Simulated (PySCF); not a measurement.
# Timings for C3H8N: BP86 and ωB97X

C3H8N (SMILES [CH2-]NCC) has 12 atoms, and is taken here with a charge of −1 and with spin multiplicity 1. A run at the ωB97X-D3(BJ)/ma-def2-TZVP level (188 basis functions) took 8.3 s in PySCF, on 1 thread of an Intel Xeon Platinum 8488C (Sapphire Rapids). Every run below took under ten seconds.

Neighbour distances: C–N 1.44 to 1.45 Å, C–C 1.53 Å, N–H 1.03 Å, C–H 1.10 to 1.12 Å. Single points, run with PySCF 2.14.0 (with in-house routines). Settings: density fitting. Hardware for each run: 1 thread of an Intel Xeon Platinum 8488C (Sapphire Rapids).
- BP86-D3(BJ) (6-311+G**, 136 functions): 9.4 s; energy −173.87123 hartree, HOMO–LUMO gap 1.29 eV
- ωB97X-D3(BJ) (ma-def2-TZVP, 188 functions): 8.3 s; energy −173.95668 hartree, HOMO–LUMO gap 5.12 eV

No cost ratio is given, since the runs differ in settings. The highest filled level lies above zero in at least one run, where the extra charge is then held only by the finite basis.

Each time is the wall time of a single run on a host shared with other jobs, which makes it rough. Results belong to these settings; their convergence is not shown here.
